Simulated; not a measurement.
# What PBE and PBE0 cost for C9H12NO2Re

C9H12NO2Re has 25 atoms, and is taken here with a charge of +1 and with spin multiplicity 2. A run at the PBE0-D4/def2-TZVP level (484 basis functions) finished in 6.4 min, on 4 threads of an AMD EPYC 7R43 (Zen 3). Every run below took under ten minutes.

Neighbour distances include: Re–N 2.24 Å, Re–C 1.90 to 2.36 Å, C–O 1.18 Å, C–N 1.48 Å. Single points, run with an electronic-structure code. Settings: def2-TZVP (484 functions); unrestricted; no search from other starts; core potential. Hardware for each run: 4 threads of an AMD EPYC 7R43 (Zen 3).
- PBE-D4 (started from an earlier run): 27 s; energy −633.14892 hartree
- r²SCAN-D4 (started from an earlier run): 59 s; energy −633.48975 hartree
- PBE0-D4: 6.4 min; energy −633.10764 hartree

No ratio to PBE-D4 is drawn for r²SCAN-D4 or PBE0-D4, because of different settings or a start from an earlier run.

The PBE0-D4 run was launched with `dft run in.yaml --threads 4 --pin off --events-out ev --progress --plain --max-ram 9574MiB`.

Each time is the wall time of a single run on a host shared with other jobs, which makes it rough. The program was a development build of December 2026, and later builds may differ in speed. The results hold for the settings shown, and need not be converged.
